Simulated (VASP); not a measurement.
# Timings for Rb3HS2O8: PBE and r²SCAN

The system is a periodic cell of composition Rb3HS2O8. A run at the r²SCAN level (28 atoms, 4×4×2 k mesh) needed 6.2 min in VASP, on one NVIDIA H100 GPU and 4 MPI ranks on an AMD EPYC 7R13 (Zen 3). Every run below took under ten minutes.

Cell: 28 atoms, space group C2/c, edges of 8.055, 8.055 and 10.063 Å, angles of 101.9°, 101.9° and 42.8°, 15.45 Å³ per atom. Single points with forces, stress and field gradients, computed with VASP 6.6.1. Settings: a 4×4×2 k mesh; no spin polarisation.
- PBE (plane waves to 520 eV with PAW (H, O, Rb_sv, S)): 2.4 min on one NVIDIA H100 GPU and 1 MPI rank on an AMD EPYC 7R13 (Zen 3); gap 5.68 eV, pressure 4.7 GPa, largest force 0.968 eV/Å
- r²SCAN (plane waves to 580 eV with PAW (H, O, Rb_sv, S)): 6.2 min on one NVIDIA H100 GPU and 4 MPI ranks on an AMD EPYC 7R13 (Zen 3); gap 6.36 eV, pressure 0.9 GPa, largest force 0.263 eV/Å

No ratio is drawn from the two times, since the runs differ in hardware and settings. The time of r²SCAN includes a first step with PBE, which took 3.0 min. A busy host probably lengthened the runs of PBE and r²SCAN.

Each step of the r²SCAN run was launched with `mpirun -np 4 vasp_std > vasp.out`.

Times are wall-clock times, each measured once on a host shared with other jobs, which makes it rough. Other jobs may have used the GPU too. Gaps are read on the k mesh, which can miss the band edges. Results belong to these settings; their convergence is not shown here.
